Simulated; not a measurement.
# How long does r²SCAN take for C4H8N2SSi?

C4H8N2SSi (SMILES [SiH3]NCc1cncs1) has 16 atoms, and is taken here as neutral and with spin multiplicity 1. A run at the r²SCAN-D4/def2-SVP level (160 basis functions) took 3.3 s, on 4 threads of an Arm Neoverse V1. Every run below took under ten seconds.

Neighbour distances include: C–S 1.73 to 1.74 Å, Si–N 1.72 Å, C–N 1.28 to 1.45 Å, C–C 1.36 to 1.49 Å. Single points, run with an electronic-structure code. Each run used 4 threads of an Arm Neoverse V1.

| Method | Basis | Energy (hartree) | Wall time | Notes |
| --- | --- | --- | --- | --- |
| r²SCAN-D4 | def2-SVP (160 functions) | −953.80607 | 3.3 s | no search from other starts |
| HF | STO-3G (56 functions) | −940.52810 | 0.30 s |  |

No cost ratio is given, since the runs differ in settings.

The r²SCAN-D4/def2-SVP run was launched with `dft run input.yaml --threads 4 --pin off --max-ram 7830MiB --events-out events.jsonl --progress --plain --runs-dir runs`.

Each time is the wall time of a single run on a host shared with other jobs, which makes it rough. The times of the program are those of a development build of December 2026. Unless noted, its times include a search for a lower state from other starts. Results belong to these settings; their convergence is not shown here.
